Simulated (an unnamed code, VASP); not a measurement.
# Ta12N12: results and run times by method

The system is a slab of composition Ta12N12. A run at the r²SCAN+rVV10 level (24 atoms, 12×4×1 k mesh) took 12 s in the unnamed code, on one NVIDIA H100 GPU and 4 threads of an AMD EPYC 7R13 (Zen 3).

Cell: 24 atoms, edges of 3.102, 9.306 and 28.318 Å, angles of 90°. Single point with forces, run with the unnamed code. Settings: plane waves to 500 eV with PAW (an earlier set); a 12×4×1 k mesh; no spin polarisation. r²SCAN+rVV10 took 12 s on one NVIDIA H100 GPU and 4 threads of an AMD EPYC 7R13 (Zen 3). Result: no gap, largest force 2.503 eV/Å.

The forces show that the atoms are well away from equilibrium.

Another structure of this composition: 24 atoms, edges of 2.871, 7.736 and 25.847 Å, angles of 90°. Single point with forces and stress, run with VASP 6.6.1. Settings: plane waves to 520 eV with PAW (N, Ta_pv); a 12×5×1 k mesh; no spin polarisation; PBEsol. Result: no gap, largest force 0.076 eV/Å.

A busy host probably lengthened the run of PBEsol.

Another structure of this composition, at the start: 24 atoms, edges of 4.397, 5.385 and 25.814 Å, angles of 90°, 90° and 114.1°. Relaxation of the atoms, run with the unnamed code. Further output: fields on a grid. Settings: plane waves to 500 eV with PAW; a 9×7×1 k mesh; no spin polarisation. r²SCAN took 41 min on 4 threads of an Intel Xeon Platinum 8375C (Ice Lake). Result: no gap.

The r²SCAN run was launched with `dft run input.yaml --threads 4 --pin off --max-ram 10240MiB --backend cpu --events-out ev --progress --plain --runs-dir out`.

Each time is the wall time of a single run on a host shared with other jobs, which makes it rough. Other jobs may have used the GPU too. The unnamed code was a development build of December 2026, and later builds may differ in speed. The results hold for the settings shown, and need not be converged.
